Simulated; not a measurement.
# How long does r²SCAN take for Si2H4OF?

Si2H4OF (SMILES [O-][SiH2][SiH2]F) has 8 atoms, and is taken here with a charge of −1 and with spin multiplicity 1. A run at the r²SCAN-D4/def2-SVPD level (126 basis functions) took 0.96 s, on 2 threads of an Intel Xeon 6975P-C (Granite Rapids).

Neighbour distances: Si–Si 2.30 Å, Si–F 1.65 Å, Si–O 1.53 Å, Si–H 1.48 to 1.52 Å. Single points, computed with an electronic-structure code. Hardware for each run: 2 threads of an Intel Xeon 6975P-C (Granite Rapids).
- r²SCAN-D4 (def2-SVPD, 126 functions; no search from other starts): 0.96 s; energy −756.13508 hartree, HOMO–LUMO gap 3.94 eV
- HF (STO-3G, 32 functions): 0.08 s; energy −745.21249 hartree

No cost ratio is given, since the runs differ in settings.

The r²SCAN-D4/def2-SVPD run was launched with `dft run input.yaml --threads 2 --pin off --max-ram 4350MiB --events-out events.jsonl --progress --plain --runs-dir runs`.

Each time is the wall time of a single run on a host shared with other jobs, which makes it rough. The program was a development build of December 2026, and later builds may differ in speed. Unless noted, its times include a search for a lower state from other starts. Results belong to these settings; their convergence is not shown here.
